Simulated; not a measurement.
# Ga16SbAs15: results and run times by method

The system is a supercell of composition Ga16SbAs15. A run at the HSE06 level (32 atoms, 1×1×1 shifted k mesh) took 27 s, on one NVIDIA H100 GPU and 2 threads of an AMD EPYC 7R13 (Zen 3), building on an earlier run. Every run below took under a minute.

Cell: 32 atoms, edges of 9.812 Å, angles of 109.5°, 22.72 Å³ per atom. Single points with forces, run with an electronic-structure code. Settings: a 1×1×1 shifted k mesh; no spin polarisation. Each one ran with one NVIDIA H100 GPU and 2 threads of an AMD EPYC 7R13 (Zen 3).
- LDA (plane waves to 420 eV with PAW (an earlier set)): 8.2 s; gap 1.75 eV, largest force 0.026 eV/Å
- PBE (plane waves to 550 eV with PAW (an earlier set)): 5.1 s; gap 1.90 eV, largest force 0.016 eV/Å
- r²SCAN (plane waves to 500 eV with PAW (an earlier set)): 5.3 s; gap 2.29 eV, largest force 0.021 eV/Å
- HSE06 (plane waves to 420 eV with PAW (an earlier set); started from an earlier run; also populations and analysis of states): 27 s; largest force 0.016 eV/Å

No ratio to PBE is drawn for r²SCAN or HSE06, since the runs differ in settings. At one k point in this cell, the results of HSE06 may be off.

Times are wall-clock times, each measured once on a shared host, where other jobs can slow it. Other jobs may have used the GPU too. The program was a development build of December 2026, and later builds may differ in speed. Gaps lie between the cell's highest filled and lowest empty level on the k mesh. The 1×1×1 mesh is coarse, and a denser one would cost more. The results hold for the settings shown, and need not be converged.
